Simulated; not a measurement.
# The cost of calculations on VO

VO has 2 atoms, and is taken here with a charge of +1 and with spin multiplicity 5, which need not be its ground state. A run at the CCSDT(Q)/def2-TZVPP level (95 basis functions) needed 42 s, on one NVIDIA H100 GPU and 2 threads of an AMD EPYC 7R13 (Zen 3). Every run below took under a minute.

Neighbour distances: V–O 1.57 Å. Single points, computed with an electronic-structure code. Settings: def2-TZVPP (95 functions); unrestricted.

| Method | Energy (hartree) | Correlation energy (hartree) | Wall time | Hardware | Notes |
| --- | --- | --- | --- | --- | --- |
| PBE | −1018.51584 | – | 4.0 s | 1 × NVIDIA H100 + 2 threads, AMD EPYC 7R13 (Zen 3) |  |
| r²SCAN | −1018.75913 | – | 11 s | 1 × NVIDIA H100 + 2 threads, AMD EPYC 7R13 (Zen 3) | also forces |
| HF | −1017.44878 | – | 17 s | 1 thread, AMD EPYC 7R13 (Zen 3) |  |
| B3LYP | −1018.83456 | – | 3.5 s | 1 × NVIDIA H100 + 2 threads, AMD EPYC 7R13 (Zen 3) |  |
| r²SCAN0 | −1018.72416 | – | 3.8 s | 1 × NVIDIA H100 + 2 threads, AMD EPYC 7R13 (Zen 3) |  |
| ωB97M-V | −1018.73538 | – | 6.5 s | 1 × NVIDIA H100 + 2 threads, AMD EPYC 7R13 (Zen 3) | also forces |
| B2PLYP | −1018.50848 | – | 4.8 s | 1 × NVIDIA H100 + 2 threads, AMD EPYC 7R13 (Zen 3) | 10 frozen orbitals |
| RPA@PBE | −1017.88594 | −0.50536 | 3.9 s | 1 × NVIDIA H100 + 2 threads, AMD EPYC 7R13 (Zen 3) | 10 frozen orbitals |
| CCSDT(Q) | −1017.74086 | −0.29206 | 42 s | 1 × NVIDIA H100 + 2 threads, AMD EPYC 7R13 (Zen 3) | 10 frozen orbitals |

No ratio to PBE is drawn for the higher levels, because of different settings or searches for a lower state. The T1 diagnostic reaches 0.077, so coupled cluster is less dependable here than usual.

The CCSDT(Q) run was launched with `dft run in.yaml --threads 2 --pin off --events-out ev --progress --plain --max-ram 16896MiB --backend cuda --devices 0, --max-vram 18GiB`.

Each time is the wall time of a single run on a shared host, where other jobs can slow it. Other jobs may have used the GPU too. The program was a development build of December 2026, and later builds may differ in speed. Unless noted, its times include a search for a lower state from other starts. Results belong to these settings; their convergence is not shown here.
